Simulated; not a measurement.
# Hf32O65 at 4 levels of theory: results, times and hardware

The system is a supercell of composition Hf32O65 with a charge of +1 per cell. A run at the HSE06 level (97 atoms, 1×1×1 shifted k mesh) finished in 1.7 min, on one NVIDIA GB200 GPU and 8 threads of an Arm Neoverse V2.

Cell: 97 atoms, edges of 10.192, 10.353 and 10.541 Å, angles of 90°, 99.6° and 90°, 11.31 Å³ per atom. Single points with forces, populations and analysis of states, run with an electronic-structure code. Settings: a 1×1×1 shifted k mesh; spin-polarised; symmetry off.
- PBE (plane waves to 420 eV with PAW): 17 s on one NVIDIA H100 GPU and 4 threads of an AMD EPYC 7R13 (Zen 3); gap 0.52 eV, largest force 0.345 eV/Å, net moment 1.00 μB
- r²SCAN (plane waves to 500 eV with PAW): 28 s on one NVIDIA H100 GPU and 4 threads of an AMD EPYC 7R13 (Zen 3); gap 0.73 eV, largest force 0.243 eV/Å, net moment 1.00 μB
- HSE06 (plane waves to 420 eV with PAW): 1.7 min on one NVIDIA GB200 GPU and 8 threads of an Arm Neoverse V2; gap 1.69 eV, largest force 1.264 eV/Å, net moment 1.00 μB
- PBE0 (plane waves to 420 eV with PAW): 3.5 min on one NVIDIA H100 GPU and 4 threads of an AMD EPYC 7R13 (Zen 3); gap 2.44 eV, largest force 1.286 eV/Å, net moment 1.00 μB

No ratio to PBE is drawn for r²SCAN, HSE06 or PBE0, because of different hardware or settings or searches for a lower state. The gap is 1.17 eV wider with HSE06 than with PBE.

The HSE06 run was launched with `dft run in.yaml --threads 8 --pin off --max-ram 118750MiB --runs-dir r --events-out ev --progress --plain --backend cuda --devices 0, --max-vram 170GiB`.

Each time is the wall time of a single run on a shared host, where other jobs can slow it. Other jobs may have used the GPU too. The program was a development build of December 2026, and later builds may differ in speed. With spin, its times can include a search for a lower state. Gaps lie between the cell's highest filled and lowest empty level on the k mesh. Results belong to these settings; their convergence is not shown here.
